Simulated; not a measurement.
# Timings for C4H7NO2: HF and r²SCAN

C4H7NO2 (SMILES COC(=O)CC=N) has 14 atoms, and is taken here as neutral and with spin multiplicity 1. A run at the r²SCAN-D4/def2-SVP level (133 basis functions) finished in 1.4 s, on 4 threads of an Arm Neoverse V1.

Neighbour distances include: C–O 1.20 to 1.42 Å, C–N 1.25 Å, C–C 1.51 Å, N–H 1.02 Å. Single points, computed with an electronic-structure code. Hardware for each run: 4 threads of an Arm Neoverse V1.

| Method | Basis | Energy (hartree) | Wall time | Notes |
| --- | --- | --- | --- | --- |
| r²SCAN-D4 | def2-SVP (133 functions) | −361.35214 | 1.4 s | no search from other starts |
| HF | STO-3G (42 functions) | −355.06597 | 0.16 s |  |

No cost ratio is given, since the runs differ in settings.

The r²SCAN-D4/def2-SVP run was launched with `dft run input.yaml --threads 4 --pin off --max-ram 7830MiB --events-out events.jsonl --progress --plain --runs-dir runs`.

Each time is the wall time of a single run on a host shared with other jobs, which makes it rough. The times of the program are those of a development build of December 2026. Unless noted, its times include a search for a lower state from other starts. Results belong to these settings; their convergence is not shown here.
